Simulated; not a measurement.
# CH4F3NZr at 2 levels of theory: results, times and hardware

CH4F3NZr has 10 atoms, and is taken here as neutral and with spin multiplicity 1. A run at the CCSD(T)/def2-SVP level (121 basis functions) needed 39 s, on 2 threads of an Arm Neoverse V1. Every run below took under a minute.

Neighbour distances include: Zr–F 1.90 to 1.92 Å, Zr–N 2.50 Å, C–N 1.27 Å, Zr–H 1.88 Å. Single points, run with an electronic-structure code. Settings: core potential. Hardware for each run: 2 threads of an Arm Neoverse V1.

| Method | Basis | Energy (hartree) | Correlation energy (hartree) | Wall time | Notes |
| --- | --- | --- | --- | --- | --- |
| MP2 | def2-TZVPP (267 functions) | −441.39488 | −1.47664 | 8.1 s | 5 frozen orbitals |
| CCSD(T) | def2-SVP (121 functions) | −440.58848 | −1.17004 | 39 s | 5 frozen orbitals |

No cost ratio is given, since the runs differ in settings.

The CCSD(T)/def2-SVP run was launched with `dft run input.yaml --threads 2 --pin off --max-ram 5220MiB --events-out events.jsonl --progress --plain --runs-dir runs`.

Times are wall-clock times, each measured once on a host shared with other jobs, which makes it rough. The program was a development build of December 2026, and later builds may differ in speed. Unless noted, its times include a search for a lower state from other starts. Results belong to these settings; their convergence is not shown here.
